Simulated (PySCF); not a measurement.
# What KT2 and PBE0 cost for C6H8NPSe

C6H8NPSe (SMILES N#CCP1(=[Se])CC=CC1) has 17 atoms, and is taken here as neutral and with spin multiplicity 1. An NMR calculation at the PBE0/pcSseg-1 level (224 basis functions) needed 49 s in PySCF, on 1 thread of an Arm Neoverse V2. Every run below took under a minute.

Neighbour distances include: P–Se 2.09 Å, C–P 1.85 to 1.86 Å, C–N 1.16 Å, C–C 1.34 to 1.50 Å. NMR calculations, run with PySCF 2.14.0 (with in-house routines). Settings: pcSseg-1 (224 functions); density fitting. Each run used 1 thread of an Arm Neoverse V2.

| Method | Mean C shielding (ppm) | Mean H shielding (ppm) | HOMO–LUMO gap (eV) | Wall time | Notes |
| --- | --- | --- | --- | --- | --- |
| KT2 | 102.1 | 27.55 | 4.05 | 57 s |  |
| PBE0 | 98.6 | 27.56 | 6.12 | 49 s | continuum solvent, cyclohexane |

No cost ratio is given, since the runs differ in settings.

Each time is the wall time of a single run on a shared host, where other jobs can slow it. The results hold for the settings shown, and need not be converged.
